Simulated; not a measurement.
What PBE and r²SCAN cost for Ti3Mn3O

The system is a periodic cell of composition Ti3Mn3O. A run at the r²SCAN level (28 atoms, 5×5×5 k mesh) needed 8.1 min, on 2 threads of an Arm Neoverse V2. Every run below took under ten minutes.

Starting cell: 28 atoms, space group Fd-3m, edges of 7.849 Å, angles of 60°, 12.21 Å³ per atom. Relaxation of the atoms, run with an electronic-structure code. Further output: populations, fields on a grid and field gradients. Settings: plane waves to 420 eV with PAW; a 5×5×5 k mesh; spin-polarised. PBE took 9.1 min on 2 threads of an Arm Neoverse V2. Result: no gap, net moment 8.10 μB.

Cell: 28 atoms, space group Fd-3m, edges of 7.849 Å, angles of 60°, 12.21 Å³ per atom. Single point with forces, stress, populations and field gradients, computed with an electronic-structure code. Settings: plane waves to 500 eV with PAW; a 5×5×5 k mesh; spin-polarised. r²SCAN took 8.1 min on 2 threads of an Arm Neoverse V2. Result: no gap, pressure 1.3 GPa, largest force 0.191 eV/Å, net moment 9.33 μB.

The r²SCAN run was launched with:
    dft run input.yaml --threads 2 --pin off --max-ram 5120MiB --backend cpu --events-out ev --progress --plain --runs-dir out

Times are wall-clock times, each measured once on a host shared with other jobs, which makes it rough. The times of the program are those of a development build of December 2026. With spin, its times can include a search for a lower state. Results belong to these settings; their convergence is not shown here.
